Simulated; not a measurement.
The cost of calculations on GaPHS

GaPHS has 4 atoms, and is taken here as neutral and with spin multiplicity 4, which need not be its ground state. A run at the CCSDT(Q)/cc-pVDZ level (68 basis functions) took 2.3 min, on 1 thread of an Arm Neoverse V2.

Neighbour distances: Ga–P 2.31 Å, P–S 1.94 Å, P–H 1.41 Å. Single points, run with an electronic-structure code. Settings: cc-pVDZ (68 functions); unrestricted. Each run used 1 thread of an Arm Neoverse V2.

Method    Energy (hartree)  Correlation energy (hartree)  Wall time  Notes
PBE       −2664.27403       –                             6.5 s
B97M-V    −2664.32444       –                             29 s
r²SCAN    −2664.82577       –                             20 s
HF        −2662.00610       –                             6.5 s
B3LYP     −2664.96828       –                             6.5 s
PBE0      −2664.36749       –                             6.5 s
ωB97M-V   −2664.72882       –                             33 s
B2PLYP    −2664.19188       –                             9.5 s      24 frozen orbitals
MP2       −2678.99464       −0.26405                      12 s       24 frozen orbitals; scalar-relativistic; also forces
RPA@PBE   −2662.45037       −0.49980                      12 s       24 frozen orbitals
CCSD      −2662.30583       −0.29973                      40 s       24 frozen orbitals
CCSD(T)   −2662.31946       −0.31336                      42 s       24 frozen orbitals
CCSDT(Q)  −2662.32361       −0.31751                      2.3 min    24 frozen orbitals

No ratio to PBE is drawn for the higher levels, because of different settings or searches for a lower state. CCSDT(Q) lies 4.15 millihartree below CCSD(T). The T1 diagnostic reaches 0.056, so coupled cluster is less dependable here than usual.

The CCSDT(Q) run was launched with:
    dft run in.yaml --threads 1 --pin off --events-out ev --progress --plain --max-ram 2393MiB

Times are wall-clock times, each measured once on a host shared with other jobs, which makes it rough. The program was a development build of December 2026, and later builds may differ in speed. Unless noted, its times include a search for a lower state from other starts. The results hold for the settings shown, and need not be converged.
